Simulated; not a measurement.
# The cost of calculations on SrNbO3

The system is a crystal of composition SrNbO3. A relaxation of cell and atoms at the r²SCAN level (20 atoms, 6×6×6 k mesh) took 3.0 min, on 8 threads of an AMD EPYC 7R43 (Zen 3). Every run below took under five minutes.

Starting cell: 20 atoms, space group P4/mbm, edges of 5.716, 5.716 and 8.160 Å, angles of 90°, 13.33 Å³ per atom. Relaxations of cell and atoms, run with an electronic-structure code. Settings: a 6×6×6 k mesh; no spin polarisation. Each one ran with 8 threads of an AMD EPYC 7R43 (Zen 3).
- PBE-D3(BJ) (plane waves to 420 eV with PAW; also fields on a grid): 4.6 min; relaxed volume 13.07 Å³/atom, no gap
- PBEsol (plane waves to 420 eV with PAW): 3.7 min; relaxed volume 12.88 Å³/atom, no gap
- r²SCAN (plane waves to 500 eV with PAW): 3.0 min; relaxed volume 13.09 Å³/atom, no gap

No ratio to PBE-D3(BJ) is drawn for r²SCAN, since the runs differ in settings.

The r²SCAN run was launched with `dft run input.yaml --threads 8 --pin off --max-ram 22528MiB --backend cpu --events-out ev --progress --plain --runs-dir out`.

Times are wall-clock times, each measured once on a host shared with other jobs, which makes it rough. The program was a development build of December 2026, and later builds may differ in speed. Results belong to these settings; their convergence is not shown here.
